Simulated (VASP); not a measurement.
# YSb (Fm-3m) in VASP: elastic constants with LDA

Aim: the elastic constants of YSb with LDA.

All numbers are computed with VASP 6.6.1; they aren't measurements. Logs are shortened: lines on timing, memory, paths and dates and some standing lists are left out, and cuts for length are marked.

### 1 The cell of the first run

The structure is cubic, space group Fm-3m (No. 225). Conventional cell: a = 6.165 Å, b = 6.165 Å, c = 6.165 Å, α = 90.00°, β = 90.00°, γ = 90.00°. Within 4.1 Å of Y (site symmetry m-3m) lie 6 Sb at 3.08 Å. Within 4.1 Å of Sb (site symmetry m-3m) lie 6 Y at 3.08 Å.

### 2 Elastic constants, LDA

The input, INCAR:

```
SYSTEM = YSb
PREC = Accurate ; ENCUT = 600
EDIFF = 1E-8 ; ISMEAR = 1
SIGMA = 0.25 ; LREAL = .FALSE.
LASPH = .TRUE. ; NELM = 100
ALGO = Normal ; ISIF = 3
LWAVE = .FALSE. ; LCHARG = .TRUE.
IBRION = 6 ; NFREE = 2
POTIM = 0.015 ; NSW = 1
KPAR = 4
```

The input, KPOINTS:

```
Automatic mesh
0
G
  22 22 22
  0 0 0
```

The input, POSCAR:

```
YSb
1.0
    0.0000000000      3.0822500000      3.0822500000
    3.0822500000      0.0000000000      3.0822500000
    3.0822500000      3.0822500000      0.0000000000
Y Sb
1 1
Direct
    0.5000000000      0.5000000000      0.5000000000
    0.0000000000      0.0000000000      0.0000000000
```

Potentials or basis: VASP PAW LDA potentials, release 64 (Y_sv, Sb).

Launch:

```console
cat potpaw_LDA.64/Y_sv/POTCAR potpaw_LDA.64/Sb/POTCAR > POTCAR
mpirun -np 4 vasp_std > vasp.out
```

OUTCAR:

```text
SYSTEM = YSb
   PREC = Accurate
   ENCUT = 600
   EDIFF = 1E-8
   ISMEAR = 1
   LREAL = .FALSE.
   LASPH = .TRUE.
   NELM = 100
   ISIF = 3
   IBRION = 6
   NFREE = 2
   POTIM = 0.015
   NSW = 1

 ion  position               nearest neighbor table
   1  0.500  0.500  0.500-   2 3.08   2 3.08   2 3.08   2 3.08   2 3.08   2 3.08
   2  0.000  0.000  0.000-   1 3.08   1 3.08   1 3.08   1 3.08   1 3.08   1 3.08

  LATTYP: Found a face centered cubic cell.
 ALAT       =     6.1645000000

  Lattice vectors:

 A1 = (   0.0000000000,   3.0822500000,   3.0822500000)
 A2 = (   3.0822500000,   0.0000000000,   3.0822500000)
 A3 = (   3.0822500000,   3.0822500000,   0.0000000000)

Analysis of symmetry for initial positions (statically):
=====================================================================
 Subroutine PRICEL returns:
 Original cell was already a primitive cell.

 Routine SETGRP: Setting up the symmetry group for a
 face centered cubic supercell.

 Subroutine GETGRP returns: Found 48 space group operations
 (whereof 48 operations were pure point group operations)
 out of a pool of 48 trial point group operations.

The static configuration has the point symmetry O_h .

Analysis of symmetry for dynamics (positions and initial velocities):
=====================================================================
 Subroutine PRICEL returns:
 Original cell was already a primitive cell.

 Routine SETGRP: Setting up the symmetry group for a
 face centered cubic supercell.

 Subroutine GETGRP returns: Found 48 space group operations
 (whereof 48 operations were pure point group operations)
 out of a pool of 48 trial point group operations.

The dynamic configuration has the point symmetry O_h .

 Subroutine INISYM returns: Found 48 space group operations
 (whereof 48 operations are pure point group operations),
 and found     1 'primitive' translations

----------------------------------------------------------------------------------------

                                     Primitive cell

  volume of cell :      58.5644

  direct lattice vectors                    reciprocal lattice vectors
     0.000000000  3.082250000  3.082250000    -0.162219158  0.162219158  0.162219158
     3.082250000  0.000000000  3.082250000     0.162219158 -0.162219158  0.162219158
     3.082250000  3.082250000  0.000000000     0.162219158  0.162219158 -0.162219158

  length of vectors
     4.358959753  4.358959753  4.358959753     0.280971824  0.280971824  0.280971824

  position of ions in fractional coordinates (direct lattice)
     0.500000000  0.500000000  0.500000000
     0.000000000  0.000000000  0.000000000

  ion indices of the primitive-cell ions
   primitive index   ion index
                 1           1
                 2           2

----------------------------------------------------------------------------------------

 KPOINTS: Automatic mesh

Automatic generation of k-mesh.
 Grid dimensions read from file:
 generate k-points for:   22   22   22

 Generating k-lattice:

  Cartesian coordinates                     Fractional coordinates (reciprocal lattice)
    -0.007373598  0.007373598  0.007373598     0.045454545  0.000000000  0.000000000
     0.007373598 -0.007373598  0.007373598     0.000000000  0.045454545  0.000000000
[... 108 lines left out ...]

------------------------ aborting loop because EDIFF is reached ----------------------------------------

  FORCE on cell =-STRESS in cart. coord.  units (eV):
  Direction    XX          YY          ZZ          XY          YZ          ZX
  --------------------------------------------------------------------------------------
  -------------------------------------------------------------------------------------
  Total       -1.1293819     -1.1293819     -1.1293819      0.0000000     -0.0000000      0.0000000
  in kB      -30.8971078    -30.8971078    -30.8971078      0.0000000     -0.0000000      0.0000000
  external PRESSURE =     -30.8971078 kB  Pullay stress =       0.0000000 kB
[... 89 lines left out ...]
  FREE ENERGIE OF THE ION-ELECTRON SYSTEM (eV)
  ---------------------------------------------------
  free  energy   TOTEN  =       -14.2137913819 eV

  energy  without entropy=      -14.2143307023  energy(sigma->0) =      -14.21397116

[... ionic steps 4 to 14 ...]

--------------------------------------- Ionic step       15  -------------------------------------------

 number of electron      16.0000000 magnetization

------------------------ aborting loop because EDIFF is reached ----------------------------------------
[... 67 lines left out ...]
--------------------------------------- Ionic step       17  -------------------------------------------

 number of electron      16.0000000 magnetization

 Free energy of the ion-electron system (eV)
  ---------------------------------------------------
  ext. energy  EPLUGINS =         0.00000000
  ---------------------------------------------------
  free energy    TOTEN  =       -14.20246637 eV

  energy without entropy =      -14.20303250  energy(sigma->0) =      -14.20265508

 E-fermi :   5.0810     XC(G=0):  -9.9259

 val. band max:        5.0686619073   @ k =   0.0000  -0.0909   0.0455
 cond. band min:       5.0896075450   @ k =   0.0909   0.0455   0.1364
 fundamental gap:      0.0209456376
 Fermi energy:         5.0810191945

 k-point     1 :       0.0000    0.0000    0.0000
  band No.  band energies     occupation
      1     -37.5330      2.00000
      2     -17.6228      2.00000
      3     -17.6227      2.00000
      4     -17.6227      2.00000
      5      -4.8368      2.00000
      6       5.8294     -0.00019
      7       5.8294     -0.00019
      8       5.8325     -0.00018
      9       6.1151     -0.00000
     10       6.1217     -0.00000
     11       6.1217     -0.00000
     12       6.7649     -0.00000
[... 331 lines left out ...]
 k-point    24 :      -0.4545    0.0455    0.0000
  band No.  band energies     occupation
      1     -37.5275      2.00000
      2     -17.7304      2.00000
      3     -17.6291      2.00000
      4     -17.6273      2.00000
      5      -3.3692      2.00000
      6       0.9074      2.00000
      7       3.2699      2.00000
      8       3.2818      2.00000
      9       7.8088     -0.00000
     10       7.8493     -0.00000
     11       8.0624     -0.00000
     12       8.7432     -0.00000

 [... further k-points ...]
[... 5 lines left out ...]
  --------------------------------------------------------------------------------------
  -------------------------------------------------------------------------------------
  Total       -1.1232067     -1.1292970     -1.1292970      0.0000000      0.0000000      0.0000000
  in kB      -30.7281691    -30.8947846    -30.8947846      0.0000000      0.0000000      0.0000000
  external PRESSURE =     -30.8392461 kB  Pullay stress =       0.0000000 kB
[... 17 lines left out ...]
  FREE ENERGIE OF THE ION-ELECTRON SYSTEM (eV)
  ---------------------------------------------------
  free  energy   TOTEN  =       -14.2024663677 eV

  energy  without entropy=      -14.2030325008  energy(sigma->0) =      -14.20265508

 INTERNAL STRAIN TENSORS FROM STRAINED CELLS
 ============================================

 INTERNAL STRAIN TENSOR FOR ION    1 for displacements in x,y,z  (eV/Angst):
          X           Y           Z          XY          YZ          ZX
  --------------------------------------------------------------------------------
  x     0.00000     0.00000    -0.00000     0.00000    -0.00000     0.00000
  y     0.00000     0.00000     0.00000    -0.00000     0.00000     0.00000
  z    -0.00000    -0.00000     0.00000    -0.00000     0.00000     0.00000

 INTERNAL STRAIN TENSORS FROM DISPLACED ATOMS
 ============================================

 INTERNAL STRAIN TENSOR FOR ION    1 for displacements in x,y,z  (eV/Angst):
          X           Y           Z          XY          YZ          ZX
  --------------------------------------------------------------------------------
  x     0.00000     0.00000     0.00000     0.00000     0.00000     0.00000
  y     0.00000     0.00000     0.00000     0.00000     0.00000     0.00000
  z     0.00000     0.00000     0.00000     0.00000     0.00000     0.00000

 INTERNAL STRAIN TENSOR FOR ION    2 for displacements in x,y,z  (eV/Angst):
          X           Y           Z          XY          YZ          ZX
  --------------------------------------------------------------------------------
  x     0.00000     0.00000     0.00000     0.00000     0.00000     0.00000
  y     0.00000     0.00000     0.00000     0.00000     0.00000     0.00000
  z     0.00000     0.00000     0.00000     0.00000     0.00000     0.00000

 Eigenvectors and eigenvalues of the dynamical matrix
 ----------------------------------------------------

   1 f  =    4.725130 THz    29.688869 2PiTHz  157.613379 cm-1    19.541560 meV
             X         Y         Z           dx          dy          dz
      3.082250  3.082250  3.082250     0.760181    0.000000    0.000000
      0.000000  0.000000  0.000000    -0.649712    0.000000    0.000000
[... 21 lines left out ...]
   6 f/i=    0.000391 THz     0.002454 2PiTHz    0.013026 cm-1     0.001615 meV
             X         Y         Z           dx          dy          dz
      3.082250  3.082250  3.082250    -0.416171   -0.456445   -0.201457
      0.000000  0.000000  0.000000    -0.486932   -0.534053   -0.235711

--------------------------------------------------------------------------------------------------------

 ELASTIC MODULI CONTR FROM IONIC RELAXATION (kBar)
 Direction    XX          YY          ZZ          XY          YZ          ZX
 --------------------------------------------------------------------------------
 XX           0.0000      0.0000      0.0000      0.0000      0.0000      0.0000
 YY           0.0000      0.0000      0.0000      0.0000      0.0000      0.0000
 ZZ           0.0000      0.0000      0.0000      0.0000      0.0000      0.0000
 XY           0.0000      0.0000      0.0000      0.0000      0.0000      0.0000
 YZ           0.0000      0.0000      0.0000      0.0000      0.0000      0.0000
 ZX           0.0000      0.0000      0.0000      0.0000      0.0000      0.0000
 --------------------------------------------------------------------------------

 TOTAL ELASTIC MODULI (kBar)
 Direction    XX          YY          ZZ          XY          YZ          ZX
 --------------------------------------------------------------------------------
 XX        1433.8194    181.5993    181.5993      0.0000     -0.0000     -0.0000
 YY         181.5993   1433.8194    181.5993      0.0000      0.0000     -0.0000
 ZZ         181.5993    181.5993   1433.8194      0.0000      0.0000     -0.0000
 XY           0.0000      0.0000      0.0000    246.8583      0.0000     -0.0000
 YZ          -0.0000      0.0000      0.0000      0.0000    246.8583      0.0000
 ZX          -0.0000     -0.0000     -0.0000     -0.0000      0.0000    246.8583
 --------------------------------------------------------------------------------
```

Wall time 47 min (4 MPI ranks of AMD EPYC 9R45 (Zen 5), shared host); peak memory 4.1 GiB.

Results:

| Item | Value |
| --- | --- |
| Elastic constants C11, C12, C44 | 140, 15, 25 GPa |
| Voigt bulk modulus | 57 GPa |
| Highest phonon frequency at Γ, LO-TO splitting left out | 158 cm⁻¹ |

Phonon frequencies in cm⁻¹ (negative: imaginary):
```csv
q point,frequencies
"(0.000, 0.000, 0.000)",0 0 0 158 158 158
```

Elastic tensor in Voigt notation (GPa, in the Cartesian axes of the cell as first typed):
```
140  15  15   0   0   0
 15 140  15   0   0   0
 15  15 140   0   0   0
  0   0   0  25   0   0
  0   0   0   0  25   0
  0   0   0   0   0  25
```

Clamped-ion elastic tensor (GPa):
```
140  15  15   0   0   0
 15 140  15   0   0   0
 15  15 140   0   0   0
  0   0   0  25   0   0
  0   0   0   0  25   0
  0   0   0   0   0  25
```

On the elastic constants: the cell is under a tension of 3.1 GPa (a pressure of −3.1 GPa), the mean of the first three numbers on the first "in kB" line of OUTCAR. By the convention of its IBRION = 6 tables, VASP leaves the pressure out of the nine constants of the upper-left block (C11, C12, …, C33). The slopes of stress against strain, which give the moduli and decide stability, include it. So 3.1 GPa was taken from those nine, and the others, such as C44, are unchanged. That makes C11 140 GPa in place of 143, and the Voigt bulk modulus 57 GPa in place of 60. The table in the OUTCAR excerpt is as VASP printed it.

Caveat: the cell is under stress, which shifts elastic constants; spin-orbit coupling is left out, which moves the levels of the heavy elements.
